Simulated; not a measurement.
# What PBE and RPA@PBE cost for SbAs2

SbAs2 has 3 atoms, and is taken here with a charge of +1 and with spin multiplicity 5, which need not be its ground state. A run at the RPA@PBE/def2-TZVP level (146 basis functions) finished in 4.3 s, on 4 threads of an Arm Neoverse V2, building on an earlier run. Every run below took under ten seconds.

Neighbour distances: Sb–As 2.84 Å, As–As 2.42 Å. Single points, run with an electronic-structure code. Settings: unrestricted; no search from other starts. Each one ran with 4 threads of an Arm Neoverse V2.

| Method | Basis | Energy (hartree) | Correlation energy (hartree) | Wall time | Notes |
| --- | --- | --- | --- | --- | --- |
| LDA | def2-TZVP (146 functions) | −4704.73044 | – | 1.2 s | core potential; started from an earlier run |
| PBE-D4 | def2-TZVP (146 functions) | −4711.01470 | – | 2.6 s | core potential; started from an earlier run |
| r²SCAN-D4 | def2-TZVP (146 functions) | −4711.75435 | – | 6.5 s | core potential; started from an earlier run |
| HF | STO-3G (63 functions) | −10669.76177 | – | 0.70 s |  |
| B3LYP-D4 | def2-TZVP (146 functions) | −4711.84422 | – | 4.3 s | core potential; started from an earlier run |
| HSE06-D4 | def2-TZVP (146 functions) | −4711.15026 | – | 4.3 s | core potential; started from an earlier run |
| PBE0-D4 | def2-TZVP (146 functions) | −4711.14693 | – | 4.6 s | core potential; started from an earlier run |
| MP2 | def2-TZVP (146 functions) | −4708.15258 | −0.74735 | 3.7 s | 22 frozen orbitals; core potential; started from an earlier run |
| RPA@PBE | def2-TZVP (146 functions) | −4708.44541 | −1.09400 | 4.3 s | 22 frozen orbitals; core potential; started from an earlier run |

No ratio to PBE-D4/def2-TZVP is drawn for the higher levels, because of a start from an earlier run.

The RPA@PBE/def2-TZVP run was launched with `dft run in.yaml --threads 4 --pin off --events-out ev --progress --plain --max-ram 3916MiB`.

Each time is the wall time of a single run on a shared host, where other jobs can slow it. The program was a development build of December 2026, and later builds may differ in speed. The results hold for the settings shown, and need not be converged.
